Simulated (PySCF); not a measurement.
# Timings for C5H13BO3: CAM-B3LYP and PBE0

C5H13BO3 (SMILES COB(OC)OC(C)C) has 22 atoms, and is taken here as neutral and with spin multiplicity 1. An NMR calculation at the PBE0/pcSseg-1 level (218 basis functions) finished in 79 s in PySCF, on 1 thread of an Arm Neoverse N1.

Neighbour distances: C–O 1.40 to 1.42 Å, B–O 1.36 Å, C–C 1.52 Å, C–H 1.10 Å. NMR calculations, computed with PySCF 2.14.0 (with in-house routines). Settings: pcSseg-1 (218 functions); density fitting. Hardware for each run: 1 thread of an Arm Neoverse N1.

| Method | Mean C shielding (ppm) | Mean H shielding (ppm) | HOMO–LUMO gap (eV) | Wall time | Notes |
| --- | --- | --- | --- | --- | --- |
| CAM-B3LYP | 138.1 | 28.80 | 11.77 | 1.7 min |  |
| PBE0 | 140.6 | 28.71 | 9.59 | 79 s | continuum solvent, chloroform |

No ratio is drawn from the two times, since the runs differ in settings.

Each time is the wall time of a single run on a host shared with other jobs, which makes it rough. Results belong to these settings; their convergence is not shown here.
